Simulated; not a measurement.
# How long does r²SCAN take for Sb2O3?

The system is a crystal of composition Sb2O3. A run at the r²SCAN level (10 atoms, 6×6×4 k mesh) finished in 63 s, on 1 thread of an Intel Xeon at 2.7 GHz.

Cell: 10 atoms, space group P6_3mc, edges of 5.901, 5.901 and 9.669 Å, angles of 90°, 90° and 120°, 29.16 Å³ per atom. Single points with forces and stress, computed with an electronic-structure code. Settings: no spin polarisation. Each one ran with 1 thread of an Intel Xeon at 2.7 GHz.
- PBE (plane waves to 420 eV with PAW; 3×3×2 mesh): 8.2 s; gap 2.84 eV, pressure 0.0 GPa, largest force 0.003 eV/Å
- r²SCAN (plane waves to 500 eV with PAW; 6×6×4 mesh): 63 s; gap 3.20 eV, pressure −2.6 GPa, largest force 0.636 eV/Å

No cost ratio is given, since the runs differ in settings.

The r²SCAN run was launched with `dft run input.yaml --threads 1 --pin off --max-ram 2560MiB --backend cpu --events-out ev --progress --plain --runs-dir out`.

Each time is the wall time of a single run on a host shared with other jobs, which makes it rough. The program was a development build of December 2026, and later builds may differ in speed. Gaps are read on the k mesh, which can miss the band edges. Results belong to these settings; their convergence is not shown here.
